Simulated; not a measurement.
# Fe3Rh at 2 levels of theory: results, times and hardware

The system is a crystal of composition Fe3Rh. A relaxation of cell and atoms at the r²SCAN level (4 atoms, 14×14×14 k mesh) took 5.0 min, on 1 thread of an Arm Neoverse V1. Every run below took under ten minutes.

Starting cell: 4 atoms, space group Fm-3m, edges of 4.144 Å, angles of 60°, 12.58 Å³ per atom. Relaxations of cell and atoms, computed with an electronic-structure code. Further output: populations. Settings: a 14×14×14 k mesh; spin-polarised. Hardware for each run: 1 thread of an Arm Neoverse V1.
- PBE (plane waves to 420 eV with PAW): 2.6 min; relaxed volume 12.74 Å³/atom, no gap, net moment 9.24 μB
- r²SCAN (plane waves to 500 eV with PAW): 5.0 min; relaxed volume 12.59 Å³/atom, no gap, net moment 9.57 μB

No cost ratio is given, since the runs differ in settings.

The r²SCAN run was launched with `dft run input.yaml --threads 1 --pin off --max-ram 2560MiB --backend cpu --events-out ev --progress --plain --runs-dir out`.

Each time is the wall time of a single run on a host shared with other jobs, which makes it rough. The times of the program are those of a development build of December 2026. With spin, its times can include a search for a lower state. Some runs may not have reached the lowest state. The results hold for the settings shown, and need not be converged.
